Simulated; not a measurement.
The cost of calculations on BPH3

BPH3 has 5 atoms, and is taken here with a charge of +1 and with spin multiplicity 3, which need not be its ground state. A run at the CCSDT(Q)/cc-pVDZ level (47 basis functions) needed 27 s, on 1 thread of an Intel Xeon Platinum 8488C (Sapphire Rapids). Every run below took under a minute.

Neighbour distances: B–P 1.88 Å, P–H 1.42 Å, B–H 1.20 Å. Single points, computed with an electronic-structure code. Settings: cc-pVDZ (47 functions); unrestricted. Each run used 1 thread of an Intel Xeon Platinum 8488C (Sapphire Rapids).

Method    Energy (hartree)  Correlation energy (hartree)  Wall time  Notes
PBE       −367.35234        –                             0.69 s
r²SCAN    −367.51621        –                             1.4 s      also forces
HF        −366.78800        –                             0.24 s
B3LYP     −367.58576        –                             0.94 s
BHLYP     −367.55119        –                             0.85 s
HSE06     −367.38390        –                             1.0 s
B2PLYP    −367.39427        –                             1.0 s      6 frozen orbitals
RPA@PBE   −367.10202        −0.34068                      1.2 s      6 frozen orbitals
CCSD(T)   −366.98723        −0.19923                      2.9 s      6 frozen orbitals; also forces
CCSDT(Q)  −366.98874        −0.20074                      27 s       6 frozen orbitals

No ratio to PBE is drawn for the higher levels, because of different settings or searches for a lower state. CCSDT(Q) lies 1.51 millihartree below CCSD(T).

The CCSDT(Q) run was launched with:
    dft run in.yaml --threads 1 --pin off --events-out ev --progress --plain --max-ram 2393MiB

Times are wall-clock times, each measured once on a shared host, where other jobs can slow it. The times of the program are those of a development build of December 2026. Unless noted, its times include a search for a lower state from other starts. Results belong to these settings; their convergence is not shown here.
